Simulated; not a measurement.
# Timings for C5H9F2: r²SCAN and PBE0

C5H9F2 (SMILES C[C+](C)CC(F)F) has 16 atoms, and is taken here with a charge of +1 and with spin multiplicity 3, which need not be its ground state. A run at the PBE0/def2-SVPD level (218 basis functions) finished in 17 s, on 4 threads of an Arm Neoverse V1. Every run below took under a minute.

Neighbour distances: C–F 1.34 to 1.35 Å, C–C 1.45 to 1.57 Å, C–H 1.10 to 1.12 Å. Single point, computed with an electronic-structure code. Settings: def2-SVPD (218 functions); unrestricted. PBE0 took 17 s on 4 threads of an Arm Neoverse V1. Result: energy −394.46900 hartree.

Another geometry was used too. Neighbour distances: C–F 1.34 Å, C–C 1.44 to 1.56 Å, C–H 1.09 to 1.10 Å. Single point, computed with an electronic-structure code. Settings: def2-SVP (143 functions); unrestricted; no search from other starts. r²SCAN-D4 took 4.2 s on 4 threads of an Arm Neoverse V1. Result: energy −394.68454 hartree.

The PBE0/def2-SVPD run was launched with `dft run input.yaml --threads 4 --pin off --max-ram 7830MiB --events-out events.jsonl --progress --plain --runs-dir runs`.

Each time is the wall time of a single run on a host shared with other jobs, which makes it rough. The times of the program are those of a development build of December 2026. Unless noted, its times include a search for a lower state from other starts. Results belong to these settings; their convergence is not shown here.
